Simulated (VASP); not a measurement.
Timings for TbSF: PBE, r²SCAN and more

The system is a crystal of composition TbSF. A run at the r²SCAN+U level (6 atoms, 5×5×3 k mesh) took 24 min in VASP, with 1 MPI rank on an AMD EPYC (Zen 5).

Cell: 6 atoms, space group P4/nmm, edges of 3.810, 3.810 and 6.839 Å, angles of 90°, 16.55 Å³ per atom. Single points with forces and stress, run with VASP 6.6.1. Settings: a 5×5×3 k mesh.

Method    Basis                   Gap (eV)  Pressure (GPa)  Largest force (eV/Å)  Net moment (μB)  Wall time  Hardware                                                 Notes
LDA+U     PAW (F, S, Tb), 600 eV  none      −5.8            0.562                 –                3.3 min    1 MPI rank, AMD EPYC (Zen 5)                             U = 3 eV on Tb; no spin polarisation
PBE       PAW (F, S, Tb), 600 eV  –         1.4             0.135                 12.00            5.7 min    1 MPI rank, Intel Xeon Platinum 8488C (Sapphire Rapids)  spin-polarised; total moment held; also populations
r²SCAN+U  PAW (F, S, Tb), 800 eV  1.44      0.1             0.019                 12.00            24 min     1 MPI rank, AMD EPYC (Zen 5)                             U = 2 eV on Tb; spin-polarised; also populations

No ratio to PBE is drawn for r²SCAN+U, since the runs differ in hardware and settings. The time of r²SCAN+U includes a first step with PBE, which took 14 min.

Each step of the r²SCAN+U run was launched with:
    mpirun -np 1 vasp_std > vasp.out

Each time is the wall time of a single run on a host shared with other jobs, which makes it rough. Gaps are read on the k mesh, which can miss the band edges. Some runs may not have reached the lowest state. The results hold for the settings shown, and need not be converged.
